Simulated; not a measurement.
# How long does r²SCAN take for Si2H3O2Cl?

Si2H3O2Cl (SMILES O[SiH2]Cl.[O+]#[Si-]) has 8 atoms, and is taken here as neutral and with spin multiplicity 1. A run at the r²SCAN-D4/def2-SVP level (97 basis functions) finished in 1.5 s, on 1 thread of an Intel Xeon 6975P-C (Granite Rapids).

Neighbour distances: Si–Cl 2.06 Å, Si–O 1.52 to 1.59 Å, Si–H 1.45 to 1.46 Å, O–H 0.99 Å. No bond of normal length joins SiH3OCl and SiO, which come within 1.60 Å. Single points, run with an electronic-structure code. Hardware for each run: 1 thread of an Intel Xeon 6975P-C (Granite Rapids).
- r²SCAN-D4 (def2-SVP, 97 functions; no search from other starts): 1.5 s; energy −1190.93212 hartree, HOMO–LUMO gap 4.43 eV
- HF (STO-3G, 40 functions): 0.18 s; energy −1175.24599 hartree

No cost ratio is given, since the runs differ in settings.

The r²SCAN-D4/def2-SVP run was launched with `dft run input.yaml --threads 1 --pin off --max-ram 2610MiB --events-out events.jsonl --progress --plain --runs-dir runs`.

Each time is the wall time of a single run on a shared host, where other jobs can slow it. The times of the program are those of a development build of December 2026. Unless noted, its times include a search for a lower state from other starts. Results belong to these settings; their convergence is not shown here.
